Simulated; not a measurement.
# C2H6AlClSi at 8 levels of theory: results, times and hardware

C2H6AlClSi (SMILES C=[C](Cl)[AlH][SiH3]) has 11 atoms, and is taken here as neutral and with spin multiplicity 1. A run at the CCSD(T)/def2-TZVPP level (272 basis functions) took 1.9 min, on 4 threads of an Arm Neoverse V2. Every run below took under five minutes.

Neighbour distances include: Al–Si 2.46 Å, C–Cl 1.75 Å, Al–C 1.95 Å, C–C 1.33 Å. Single points, run with an electronic-structure code. Each one ran with 4 threads of an Arm Neoverse V2.

| Method | Basis | Energy (hartree) | Correlation energy (hartree) | HOMO–LUMO gap (eV) | Dipole (D) | Wall time | Notes |
| --- | --- | --- | --- | --- | --- | --- | --- |
| PBE-D4 | def2-TZVPP (272 functions) | −1071.38618 | – | 3.46 | 1.10 | 2.4 s | also forces |
| r²SCAN-D4 | def2-TZVPP (272 functions) | −1071.83083 | – | 3.90 | 1.22 | 4.5 s | also forces |
| PBE0-D4 | def2-TZVPP (272 functions) | −1071.48387 | – | 5.38 | – | 2.9 s |  |
| ωB97M-V | def2-TZVPP (272 functions) | −1071.85469 | – | 9.10 | 1.16 | 11 s | also forces |
| ωB97X-V | def2-TZVPP (272 functions) | −1071.78685 | – | 9.57 | – | 7.5 s |  |
| B2PLYP | def2-TZVPP (272 functions) | −1071.51983 | – | – | – | 5.0 s | 17 frozen orbitals |
| MP2 | def2-QZVPP (504 functions) | −1070.40224 | −0.76681 | – | – | 19 s | 17 frozen orbitals |
| CCSD(T) | def2-TZVPP (272 functions) | −1070.41459 | −0.81119 | – | – | 1.9 min | 17 frozen orbitals |

At the same numerical settings on the same kind of machine, r²SCAN-D4/def2-TZVPP took about 1.9 times as long as PBE-D4/def2-TZVPP, and ωB97M-V/def2-TZVPP about 4.7 times. No ratio to PBE-D4/def2-TZVPP is drawn for the other higher levels, since the runs differ in settings.

The CCSD(T)/def2-TZVPP run was launched with `dft run in.yaml --threads 4 --pin off --events-out ev --progress --plain --max-ram 10444MiB`.

Each time is the wall time of a single run on a host shared with other jobs, which makes it rough. The program was a development build of December 2026, and later builds may differ in speed. Unless noted, its times include a search for a lower state from other starts. The results hold for the settings shown, and need not be converged.
